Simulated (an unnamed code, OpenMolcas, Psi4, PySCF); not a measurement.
GeHCl3: results and run times by method

GeHCl3 (SMILES [Cl][GeH]([Cl])[Cl]) has 5 atoms, and is taken here as neutral and with spin multiplicity 1.

Neighbour distances: Ge–Cl 2.13 Å, Ge–H 1.52 Å. Single points, computed with the unnamed code. Settings: cc-pVDZ (86 functions). Each run used 1 thread of an Arm Neoverse N1.

Method   Energy (hartree)  Correlation energy (hartree)  HOMO–LUMO gap (eV)  Wall time  Notes
SVWN5    −3450.70864       –                             5.39                9.9 s
revPBE   −3457.88912       –                             5.58                15 s
r²SCAN   −3458.21102       –                             6.15                36 s
HF       −3454.56088       –                             15.36               8.4 s
B3LYP    −3458.39374       –                             7.33                19 s
HSE06    −3457.57621       –                             7.18                21 s
PBE0     −3457.59825       –                             7.96                20 s
B2PLYP   −3457.45955       –                             –                   30 s       24 frozen orbitals
MP2      −3455.06860       −0.50772                      –                   9.6 s      24 frozen orbitals
RPA@PBE  −3455.34046       −0.82299                      –                   25 s       24 frozen orbitals
CCSD(T)  −3455.12289       −0.56202                      –                   31 s       24 frozen orbitals

On like hardware and at like settings, r²SCAN took about 3.7 times as long as SVWN5, HSE06 about 2.1 times and B2PLYP about 3.0 times. No ratio to SVWN5 is drawn for the other higher levels, because of different settings or possibly different loads on the hosts. MP2 gives 90 % of the correlation energy of CCSD(T).

The geometry is the same as above. Single points, run with Psi4 1.11.

Method  Basis                   Energy (hartree)  Correlation energy (hartree)  HOMO–LUMO gap (eV)  Dipole (D)  Notes
SVWN5   cc-pVDZ (86 functions)  −3450.70864       –                             5.39                1.49        also forces
B3LYP   6-31G* (88 functions)   −3458.06527       –                             7.30                1.64
B2PLYP  cc-pVDZ (86 functions)  −3457.45960       –                             –                   –           24 frozen orbitals; density fitting for correlation
MP2     cc-pVDZ (86 functions)  −3455.06860       −0.50772                      –                   –           24 frozen orbitals
MP3     cc-pVDZ (86 functions)  −3455.10780       −0.54692                      –                   –           24 frozen orbitals
CCSD    cc-pVDZ (86 functions)  −3455.10992       −0.54904                      –                   –           24 frozen orbitals

MP2/cc-pVDZ gives 92 % of the correlation energy of CCSD/cc-pVDZ.

The geometry is the same as above. Single points, computed with OpenMolcas 26.06. Settings: cc-pVDZ (86 functions). Hardware for each run: 1 thread of an Intel Xeon 6975P-C (Granite Rapids).

Method   Energy (hartree)  Correlation energy (hartree)  HOMO–LUMO gap (eV)  Dipole (D)  Notes
PBE      −3457.42582       –                             5.53                1.45        also forces
r²SCAN   −3458.21084       –                             6.15                1.57        also forces
HF       −3454.56088       –                             15.36               1.78        also forces
PBE0     −3457.59825       –                             7.96                1.58        also forces
B2PLYP   −3457.45955       –                             –                   –           24 frozen orbitals
MP2      −3455.06860       −0.50772                      –                   –           24 frozen orbitals
CCSD(T)  −3455.12289       −0.56202                      –                   –           24 frozen orbitals

MP2 gives 90 % of the correlation energy of CCSD(T).

The geometry is the same as above. Single points, run with PySCF 2.14.0. Hardware for each run: 1 thread of an Intel Xeon at 2.7 GHz.

Method   Basis                      Energy (hartree)  Correlation energy (hartree)  HOMO–LUMO gap (eV)  Dipole (D)  Notes
HF       def2-SVP (91 functions)    −3453.88318       –                             15.71               1.67        also forces
PBE0     def2-SVP (91 functions)    −3456.92230       –                             8.10                1.48        also forces
B2PLYP   3-21G (63 functions)       −3440.68164       –                             –                   –           24 frozen orbitals
MP2      cc-pVDZ (86 functions)     −3455.06860       −0.50772                      –                   –           24 frozen orbitals; also forces
CCSD(T)  def2-SVPD (127 functions)  −3454.61521       −0.71139                      –                   –           24 frozen orbitals

The CCSD(T)/def2-SVPD run was launched with:
    OMP_NUM_THREADS=1 python calc.py

Times are wall-clock times, each measured once on a shared host, where other jobs can slow it. The times of the unnamed code are those of a development build of December 2026. Unless noted, its times include a search for a lower state from other starts. Results belong to these settings; their convergence is not shown here.
